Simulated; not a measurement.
# Timings for C4: PBE, MP2 and more

C4 (SMILES [C]=C=C=[C]) has 4 atoms, and is taken here as neutral and with spin multiplicity 3, which need not be its ground state. A geometry optimisation at the MP2/cc-pVTZ level (120 basis functions) took 12 s, on 4 threads of an Arm Neoverse V1. Every run below took under a minute.

Neighbour distances at the start: C–C 1.28 to 1.30 Å. Geometry optimisations, computed with an electronic-structure code. Settings: cc-pVTZ (120 functions); unrestricted.

| Method | Energy (hartree) | Correlation energy (hartree) | Wall time | Hardware | Notes |
| --- | --- | --- | --- | --- | --- |
| LDA | −150.71362 | – | 3.9 s | 4 threads, Arm Neoverse V2 |  |
| PBE | −151.94593 | – | 7.3 s | 4 threads, Arm Neoverse V2 |  |
| r²SCAN | −152.04870 | – | 20 s | 4 threads, Arm Neoverse V1 |  |
| HF | −151.23331 | – | 5.3 s | 4 threads, Arm Neoverse V2 |  |
| B3LYP | −152.14473 | – | 5.0 s | 4 threads, Arm Neoverse V1 |  |
| PBE0 | −151.94218 | – | 4.8 s | 4 threads, Arm Neoverse V1 |  |
| ωB97X-V | −152.07939 | – | 10 s | 4 threads, Arm Neoverse V2 |  |
| B2PLYP | −152.00541 | – | 15 s | 4 threads, Arm Neoverse V2 | 4 frozen orbitals |
| MP2 | −151.71985 | −0.48765 | 12 s | 4 threads, Arm Neoverse V1 | 4 frozen orbitals |

No ratio to PBE is drawn for the higher levels, because of different hardware or possibly different numbers of steps. ⟨S²⟩ of the unrestricted determinant reaches 2.23, against 2.00 for a pure spin state.

The MP2 run was launched with `dft run input.yaml --threads 4 --pin off --max-ram 6144MiB --backend cpu --events-out ev --progress --plain --runs-dir out`.

Each time is the wall time of a single run on a shared host, where other jobs can slow it. The program was a development build of December 2026, and later builds may differ in speed. Unless noted, its times include a search for a lower state from other starts. Results belong to these settings; their convergence is not shown here.
